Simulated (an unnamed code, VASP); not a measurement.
# Timings for Hf2CO2: PBE, HSE06 and more

The system is a slab of composition Hf2CO2. A run at the HSE06 level (5 atoms, 6×6×1 k mesh) needed 44 s in the unnamed code, on one NVIDIA H100 GPU and 2 threads of an AMD EPYC 7R13 (Zen 3).

Cell: 5 atoms, edges of 3.259, 3.259 and 33.200 Å, angles of 90°, 90° and 120°. Single points with forces, stress and bands on a path, run with the unnamed code. Settings: no spin polarisation.

| Method | Basis | k mesh | Gap (eV) | Largest force (eV/Å) | Wall time | Hardware | Notes |
| --- | --- | --- | --- | --- | --- | --- | --- |
| PBE | PAW, 420 eV | 12×12×1 | 0.99 | 0.307 | 9.8 s | 2 threads, AMD EPYC 7R13 (Zen 3) |  |
| r²SCAN | PAW, 500 eV | 12×12×1 | 1.27 | 0.000 | 15 s | 2 threads, AMD EPYC 7R13 (Zen 3) |  |
| HSE06 | PAW, 420 eV | 6×6×1 | 1.75 | 0.090 | 44 s | 1 × NVIDIA H100 + 2 threads, AMD EPYC 7R13 (Zen 3) |  |
| PBE0 | PAW, 420 eV | 6×6×1 | 2.43 | 0.084 | 34 s | 1 × NVIDIA H100 + 2 threads, AMD EPYC 7R13 (Zen 3) | also fields on a grid |

No ratio to PBE is drawn for r²SCAN, HSE06 or PBE0, since the runs differ in hardware or settings.

Another structure of this composition, at the start: 5 atoms, edges of 3.274, 3.274 and 33.200 Å, angles of 90°, 90° and 120°. Relaxations of the atoms and part of the cell, run with the unnamed code. Further output: fields on a grid. Settings: a 12×12×1 k mesh; no spin polarisation. Hardware for each run: one NVIDIA H100 GPU and 2 threads of an AMD EPYC 7R13 (Zen 3).

| Method | Basis | Gap (eV) | Wall time |
| --- | --- | --- | --- |
| PBEsol | PAW, 420 eV | 0.92 | 13 s |
| r²SCAN | PAW, 500 eV | 1.27 | 14 s |

No ratio is drawn from the two times, since the runs differ in settings.

Another structure of this composition: 5 atoms, edges of 3.215, 3.215 and 22.780 Å, angles of 90°, 90° and 120°. Single points with forces and stress, run with VASP 6.6.1. Settings: no spin polarisation.

| Method | Basis | k mesh | Gap (eV) | Largest force (eV/Å) | Hardware | Notes |
| --- | --- | --- | --- | --- | --- | --- |
| PBE | PAW (C, Hf_pv, O), 520 eV | 12×12×1 | 0.92 | 0.166 | 1 MPI rank, AMD EPYC (Zen 5) |  |
| r²SCAN+rVV10 | PAW (C, Hf_pv, O), 580 eV | 12×12×1 | 1.20 | 0.190 | 1 MPI rank, Intel Xeon |  |
| HSE06 | PAW (C, Hf_pv, O), 520 eV | 6×6×1 | 1.63 | 0.325 | 1 MPI rank, Intel Xeon | also fields on a grid |

Each step of the HSE06 (VASP) run was launched with `mpirun -np 1 vasp_std > vasp.out`.

Each time is the wall time of a single run on a shared host, where other jobs can slow it. Other jobs may have used the GPU too. The unnamed code was a development build of December 2026, and later builds may differ in speed. Gaps lie between the cell's highest filled and lowest empty level on the k mesh. The results hold for the settings shown, and need not be converged.
